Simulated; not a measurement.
# CH4OSi: results and run times by method

CH4OSi has 7 atoms, and is taken here as neutral and with spin multiplicity 1. A run at the CCSD(T)/def2-TZVPP level (160 basis functions) needed 8.5 s, on 2 threads of an Intel Xeon 6975P-C (Granite Rapids). Every run below took under ten seconds.

Neighbour distances include: Si–C 1.89 Å, C–O 1.41 Å, Si–H 1.53 Å, O–H 0.96 Å. Single points, computed with an electronic-structure code. Settings: def2-TZVPP (160 functions). Hardware for each run: 2 threads of an Intel Xeon 6975P-C (Granite Rapids).

| Method | Energy (hartree) | Correlation energy (hartree) | HOMO–LUMO gap (eV) | Wall time | Notes |
| --- | --- | --- | --- | --- | --- |
| PBE-D4 | −404.92058 | – | – | 0.85 s |  |
| r²SCAN-D4 | −405.10651 | – | – | 1.5 s |  |
| B3LYP-D4 | −405.23426 | – | – | 1.2 s |  |
| PBE0-D4 | −404.95094 | – | 3.91 | 1.0 s |  |
| ωB97M-V | −405.13609 | – | – | 2.7 s |  |
| CCSD(T) | −404.53858 | −0.57151 | – | 8.5 s | 7 frozen orbitals |

On like hardware and at like settings, ωB97M-V took about 1.8 times as long as r²SCAN-D4, and CCSD(T) about 5.7 times.

The CCSD(T) run was launched with `dft run in.yaml --threads 2 --pin off --events-out ev --progress --plain --max-ram 4352MiB`.

Times are wall-clock times, each measured once on a host shared with other jobs, which makes it rough. The times of the program are those of a development build of December 2026. Unless noted, its times include a search for a lower state from other starts. Results belong to these settings; their convergence is not shown here.
